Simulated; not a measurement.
# Timings for In3Al5P8: PBEsol and HSE06

The system is a periodic cell of composition In3Al5P8. A run at the HSE06+SOC level (64 atoms, 1×1×1 k mesh) needed 4.0 min, on one NVIDIA H100 GPU and 4 threads of an AMD EPYC 7R13 (Zen 3).

Cell: 64 atoms, space group P1, edges of 11.232 Å, angles of 90°, 22.14 Å³ per atom. Single point with forces, populations and analysis of states, computed with an electronic-structure code. Settings: plane waves to 420 eV with fully relativistic PAW; a 1×1×1 k mesh; noncollinear spin. HSE06+SOC took 4.0 min on one NVIDIA H100 GPU and 4 threads of an AMD EPYC 7R13 (Zen 3). Result: gap 2.24 eV, largest force 0.087 eV/Å.

Starting cell: 64 atoms, space group P1, edges of 11.250 Å, angles of 90°, 22.25 Å³ per atom. Relaxation of the atoms and part of the cell, computed with an electronic-structure code. Further output: populations. Settings: plane waves to 420 eV with PAW; a 1×1×1 shifted k mesh; no spin polarisation; symmetry off. PBEsol took 11 s on one NVIDIA H100 GPU and 4 threads of an AMD EPYC 7R13 (Zen 3). Result: relaxed volume 22.14 Å³/atom, gap 2.01 eV.

The HSE06+SOC run was launched with `dft run in.yaml --threads 4 --pin off --max-ram 42750MiB --runs-dir r --events-out ev --progress --plain --backend cuda --devices 0, --max-vram 37GiB`.

Each time is the wall time of a single run on a host shared with other jobs, which makes it rough. Other jobs may have used the GPU too. The program was a development build of December 2026, and later builds may differ in speed. With spin, its times can include a search for a lower state. Gaps are read on the k mesh, which can miss the band edges. Results belong to these settings; their convergence is not shown here.
